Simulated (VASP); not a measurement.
# How long does r²SCAN take for Nb4Mo4N4?

The system is an interface cell of composition Nb4Mo4N4. A run at the r²SCAN+rVV10 level (12 atoms, 8×8×1 k mesh) finished in 77 min in VASP, with 1 MPI rank on an AMD EPYC (Zen 5).

Cell: 12 atoms, edges of 3.126, 3.126 and 26.120 Å, angles of 90°. Single point with forces and stress, computed with VASP 6.6.1. Settings: plane waves to 520 eV with PAW (Mo_sv, N, Nb_sv); an 8×8×1 k mesh; no spin polarisation. PBE took 16 min with 1 MPI rank on an Intel Xeon. Result: no gap, largest force 2.098 eV/Å.

The forces show that the atoms are well away from equilibrium.

Another structure of this composition: 12 atoms, edges of 3.114, 3.114 and 26.068 Å, angles of 90°. Single point with forces and stress, run with VASP 6.6.1. Settings: plane waves to 580 eV with PAW (Mo_sv, N, Nb_sv); an 8×8×1 k mesh; no spin polarisation. r²SCAN+rVV10 took 77 min with 1 MPI rank on an AMD EPYC (Zen 5). Result: no gap, largest force 2.346 eV/Å.

The forces show that the atoms are well away from equilibrium. The time of r²SCAN+rVV10 includes a first step with PBE, which took 19 min.

Each step of the r²SCAN+rVV10 run was launched with `mpirun -np 1 vasp_std > vasp.out`.

Each time is the wall time of a single run on a host shared with other jobs, which makes it rough. The results hold for the settings shown, and need not be converged.
